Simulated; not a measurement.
# Cd9O8 at 5 levels of theory: results, times and hardware

Cd9O8 has 17 atoms, and is taken here with a charge of +1 and with spin multiplicity 2. A run at the RPA@PBE/def2-SVP level (391 basis functions) finished in 24 s, on one NVIDIA H100 GPU and 2 threads of an AMD EPYC 7R13 (Zen 3), building on an earlier run. Every run below took under a minute.

Neighbour distances: Cd–Cd 2.76 to 2.93 Å, Cd–O 2.27 to 2.62 Å, O–O 1.29 to 1.44 Å. Single points, computed with an electronic-structure code. Settings: unrestricted; no search from other starts; core potential; started from an earlier run. Each run used one NVIDIA H100 GPU and 2 threads of an AMD EPYC 7R13 (Zen 3).

| Method | Basis | Energy (hartree) | Correlation energy (hartree) | Wall time | Notes |
| --- | --- | --- | --- | --- | --- |
| PBE-D4 | def2-SVP (391 functions) | −2109.97329 | – | 22 s |  |
| r²SCAN-D4 | def2-TZVP (608 functions) | −2111.77748 | – | 22 s | density fitting |
| PBE0-D4 | def2-SVP (391 functions) | −2109.74857 | – | 22 s |  |
| MP2 | def2-SVP (391 functions) | −2104.11441 | −4.79933 | 26 s | 8 frozen orbitals |
| RPA@PBE | def2-SVP (391 functions) | −2105.65219 | −6.86105 | 24 s | 8 frozen orbitals |

No ratio to PBE-D4/def2-SVP is drawn for the higher levels, because of different settings or a start from an earlier run. ⟨S²⟩ of the unrestricted determinant reaches 2.00, against 0.75 for a pure spin state.

The RPA@PBE/def2-SVP run was launched with `dft run in.yaml --threads 2 --pin off --events-out ev --progress --plain --max-ram 32768MiB --backend cuda --devices 0, --max-vram 18GiB`.

Each time is the wall time of a single run on a host shared with other jobs, which makes it rough. Other jobs may have used the GPU too. The times of the program are those of a development build of December 2026. The results hold for the settings shown, and need not be converged.
